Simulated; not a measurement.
# Timings for C5H5F2N: r²SCAN, CCSD(T) and more

C5H5F2N (SMILES Cc1c[nH]c(F)c1F) has 13 atoms, and is taken here as neutral and with spin multiplicity 1. A run at the CCSD(T)/def2-SVP level (137 basis functions) took 33 s, on 4 threads of an Arm Neoverse V1. Every run below took under a minute.

Neighbour distances include: C–F 1.33 to 1.34 Å, C–N 1.37 to 1.38 Å, C–C 1.39 to 1.50 Å, N–H 1.02 Å. Single points, run with an electronic-structure code. Hardware for each run: 4 threads of an Arm Neoverse V1.
- MP2 (def2-TZVPP, 318 functions; 8 frozen orbitals): 8.1 s; energy −447.20745 hartree, correlation energy −1.49776 hartree
- CCSD(T) (def2-SVP, 137 functions; 8 frozen orbitals): 33 s; energy −446.45890 hartree, correlation energy −1.27031 hartree

No ratio is drawn from the two times, since the runs differ in settings.

Another geometry was used too. Neighbour distances include: C–F 1.34 Å, C–N 1.36 to 1.37 Å, C–C 1.37 to 1.49 Å, N–H 1.01 Å. Single point, run with an electronic-structure code. Settings: def2-SVP (137 functions); no search from other starts. r²SCAN-D4 took 1.9 s on 4 threads of an Arm Neoverse V1. Result: energy −447.38562 hartree.

The CCSD(T)/def2-SVP run was launched with `dft run input.yaml --threads 4 --pin off --max-ram 7830MiB --events-out events.jsonl --progress --plain --runs-dir runs`.

Each time is the wall time of a single run on a host shared with other jobs, which makes it rough. The program was a development build of December 2026, and later builds may differ in speed. Unless noted, its times include a search for a lower state from other starts. Results belong to these settings; their convergence is not shown here.
